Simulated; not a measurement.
# What PBE and CCSD(T) cost for CH4BrCl

CH4BrCl (SMILES Br.CCl) has 7 atoms, and is taken here as neutral and with spin multiplicity 1. A run at the CCSD(T)/def2-TZVPPD level (213 basis functions) needed 25 s, on 4 threads of an Intel Xeon 6975P-C (Granite Rapids). Every run below took under a minute.

Neighbour distances: C–Cl 1.78 Å, Br–H 1.43 Å, C–H 1.09 Å. No bond of normal length joins HBr and CH3Cl, which come within 2.34 Å. Single points, computed with an electronic-structure code. Each one ran with 4 threads of an Intel Xeon 6975P-C (Granite Rapids).

| Method | Basis | Energy (hartree) | Correlation energy (hartree) | HOMO–LUMO gap (eV) | Wall time | Notes |
| --- | --- | --- | --- | --- | --- | --- |
| PBE-D4 | def2-TZVPPD (213 functions) | −3074.27056 | – | – | 1.1 s |  |
| revPBE-D4 | def2-TZVPPD (213 functions) | −3074.59847 | – | – | 1.1 s |  |
| B97M-V | def2-TZVPPD (213 functions) | −3074.31979 | – | – | 3.8 s |  |
| r²SCAN-D4 | def2-TZVPPD (213 functions) | −3074.82917 | – | – | 1.8 s |  |
| HF | STO-3G (36 functions) | −3038.95111 | – | – | 0.10 s |  |
| B3LYP-D4 | def2-TZVPPD (213 functions) | −3074.95940 | – | – | 1.6 s |  |
| HSE06-D4 | def2-TZVPPD (213 functions) | −3074.39809 | – | – | 1.7 s |  |
| PBE0-D4 | def2-TZVPPD (213 functions) | −3074.40444 | – | 8.34 | 1.7 s |  |
| B2PLYP | def2-TZVPPD (213 functions) | −3074.34896 | – | – | 2.9 s | 15 frozen orbitals |
| MP2 | def2-QZVPPD (372 functions) | −3073.22525 | −1.01854 | – | 9.0 s | 15 frozen orbitals |
| CCSD(T) | def2-TZVPPD (213 functions) | −3072.87988 | −0.73646 | – | 25 s | 15 frozen orbitals |

On like hardware and at like settings, PBE0-D4/def2-TZVPPD took about 1.5 times as long as PBE-D4/def2-TZVPPD, B2PLYP/def2-TZVPPD about 2.5 times and CCSD(T)/def2-TZVPPD about 22 times. No ratio to PBE-D4/def2-TZVPPD is drawn for MP2/def2-QZVPPD, since the runs differ in settings.

The CCSD(T)/def2-TZVPPD run was launched with `dft run in.yaml --threads 4 --pin off --events-out ev --progress --plain --max-ram 9574MiB`.

Times are wall-clock times, each measured once on a shared host, where other jobs can slow it. The times of the program are those of a development build of December 2026. Unless noted, its times include a search for a lower state from other starts. Results belong to these settings; their convergence is not shown here.
